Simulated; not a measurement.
Timings for Ag3F3: PBE, RPA@PBE and more

Ag3F3 has 6 atoms, and is taken here with a charge of −1 and with spin multiplicity 2. A run at the RPA@PBE/def2-TZVPD level (240 basis functions) needed 9.5 s, on 4 threads of an Intel Xeon 6975P-C (Granite Rapids), building on an earlier run. Every run below took under a minute.

Neighbour distances: Ag–Ag 2.71 to 2.78 Å, Ag–F 2.07 to 2.31 Å. Single points, computed with an electronic-structure code. Settings: def2-TZVPD (240 functions); unrestricted; no search from other starts; core potential; started from an earlier run. Each one ran with 4 threads of an Intel Xeon 6975P-C (Granite Rapids).

Method     Energy (hartree)  Correlation energy (hartree)  Wall time  Notes
PBE-D4     −740.55707        –                             3.1 s      also forces
r²SCAN-D4  −740.81785        –                             6.0 s
B3LYP-D4   −740.95346        –                             7.0 s
PBE0-D4    −740.47256        –                             6.5 s
ωB97M-V    −740.50836        –                             16 s
MP2        −739.14840        −2.26318                      6.5 s      3 frozen orbitals
RPA@PBE    −739.84535        −3.12311                      9.5 s      3 frozen orbitals

No ratio to PBE-D4 is drawn for the higher levels, since the runs differ in settings.

The RPA@PBE run was launched with:
    dft run in.yaml --threads 4 --pin off --events-out ev --progress --plain --max-ram 4787MiB

Each time is the wall time of a single run on a shared host, where other jobs can slow it. The program was a development build of December 2026, and later builds may differ in speed. Results belong to these settings; their convergence is not shown here.
